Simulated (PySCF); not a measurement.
# C3H3BrO2 at 2 levels of theory: results, times and hardware

C3H3BrO2 (SMILES O=COC=CBr) has 9 atoms, and is taken here as neutral and with spin multiplicity 1. A TDDFT calculation at the PBE0/def2-SVPD level (171 basis functions) took 20 s in PySCF, on 1 thread of an Arm Neoverse V2. Every run below took under a minute.

Neighbour distances: C–Br 1.88 Å, C–O 1.19 to 1.37 Å, C–C 1.33 Å, C–H 1.08 to 1.10 Å. TDDFT calculations with polarisability, run with PySCF 2.14.0 (with in-house routines). Settings: density fitting. Each run used 1 thread of an Arm Neoverse V2.

| Method | Basis | Lowest singlet excitation (eV) | HOMO–LUMO gap (eV) | Wall time | Notes |
| --- | --- | --- | --- | --- | --- |
| LC-ωPBE | def2-TZVP (221 functions) | 5.75 | 11.33 | 22 s | 1 singlet and 2 triplets; continuum solvent, chloroform |
| PBE0 | def2-SVPD (171 functions) | 5.45 | 6.23 | 20 s | 6 singlets and 2 triplets |

No cost ratio is given, since the runs differ in settings.

Times are wall-clock times, each measured once on a shared host, where other jobs can slow it. Results belong to these settings; their convergence is not shown here.
